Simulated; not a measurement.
AlSi2NH: results and run times by method

AlSi2NH has 5 atoms, and is taken here with a charge of −1 and with spin multiplicity 3, which need not be its ground state. A run at the r²SCAN-D4/def2-SVPD level (100 basis functions) finished in 8.4 s, on 1 thread of an Intel Xeon at 2.7 GHz. Every run below took under ten seconds.

Neighbour distances: Si–Si 2.15 Å, Si–N 1.64 Å, Al–N 1.80 Å. No bond of normal length joins AlSi2N and H, which come within 2.04 Å. Single points, run with an electronic-structure code. Settings: unrestricted. Each one ran with 1 thread of an Intel Xeon at 2.7 GHz.

Method     Basis                      Energy (hartree)  Wall time  Notes
r²SCAN-D4  def2-SVPD (100 functions)  −876.31529        8.4 s      no search from other starts
HF         STO-3G (33 functions)      −864.08968        2.8 s

No ratio is drawn from the two times, since the runs differ in settings. The highest filled level lies above zero in at least one run, where the extra charge is then held only by the finite basis. ⟨S²⟩ of the unrestricted determinant reaches 2.99, against 2.00 for a pure spin state.

The r²SCAN-D4/def2-SVPD run was launched with:
    dft run input.yaml --threads 1 --pin off --max-ram 2610MiB --events-out events.jsonl --progress --plain --runs-dir runs

Times are wall-clock times, each measured once on a shared host, where other jobs can slow it. The times of the program are those of a development build of December 2026. Unless noted, its times include a search for a lower state from other starts. The results hold for the settings shown, and need not be converged.
